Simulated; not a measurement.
# What PBE and PBE0 cost for Cu2Te8

Cu2Te8 has 10 atoms, and is taken here as neutral and with spin multiplicity 1. A run at the PBE0-D4/def2-SVP level (270 basis functions) finished in 23 s, on 4 threads of an Arm Neoverse V1, building on an earlier run. Every run below took under a minute.

Neighbour distances: Te–Te 2.66 to 3.33 Å, Cu–Te 2.47 to 3.35 Å, Cu–Cu 2.58 Å. Single points, computed with an electronic-structure code. Settings: def2-SVP (270 functions); no search from other starts; core potential; started from an earlier run. Each one ran with 4 threads of an Arm Neoverse V1.
- PBE-D4 (also forces): 14 s; energy −5424.61112 hartree, HOMO–LUMO gap 0.94 eV, dipole 1.13 D
- r²SCAN-D4: 29 s; energy −5425.92210 hartree, HOMO–LUMO gap 1.06 eV
- PBE0-D4: 23 s; energy −5424.72194 hartree, HOMO–LUMO gap 2.44 eV

No ratio to PBE-D4 is drawn for r²SCAN-D4 or PBE0-D4, since the runs differ in settings.

The PBE0-D4 run was launched with `dft run in.yaml --threads 4 --pin off --events-out ev --progress --plain --max-ram 6963MiB`.

Each time is the wall time of a single run on a host shared with other jobs, which makes it rough. The times of the program are those of a development build of December 2026. The results hold for the settings shown, and need not be converged.
